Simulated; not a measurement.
# C4H5BF2O at 2 levels of theory: results, times and hardware

C4H5BF2O (SMILES O=C1CC(B(F)F)C1) has 13 atoms, and is taken here as neutral and with spin multiplicity 1. A run at the r²SCAN-D4/def2-SVP level (137 basis functions) took 1.6 s, on 4 threads of an Arm Neoverse V1.

Neighbour distances include: C–O 1.19 Å, B–F 1.32 Å, C–C 1.51 to 1.56 Å, B–C 1.58 Å. Single points, computed with an electronic-structure code. Each one ran with 4 threads of an Arm Neoverse V1.

| Method | Basis | Energy (hartree) | Wall time | Notes |
| --- | --- | --- | --- | --- |
| r²SCAN-D4 | def2-SVP (137 functions) | −454.72100 | 1.6 s | no search from other starts |
| HF | STO-3G (45 functions) | −446.92938 | 0.18 s |  |

No cost ratio is given, since the runs differ in settings.

The r²SCAN-D4/def2-SVP run was launched with `dft run input.yaml --threads 4 --pin off --max-ram 7830MiB --events-out events.jsonl --progress --plain --runs-dir runs`.

Times are wall-clock times, each measured once on a shared host, where other jobs can slow it. The times of the program are those of a development build of December 2026. Unless noted, its times include a search for a lower state from other starts. Results belong to these settings; their convergence is not shown here.
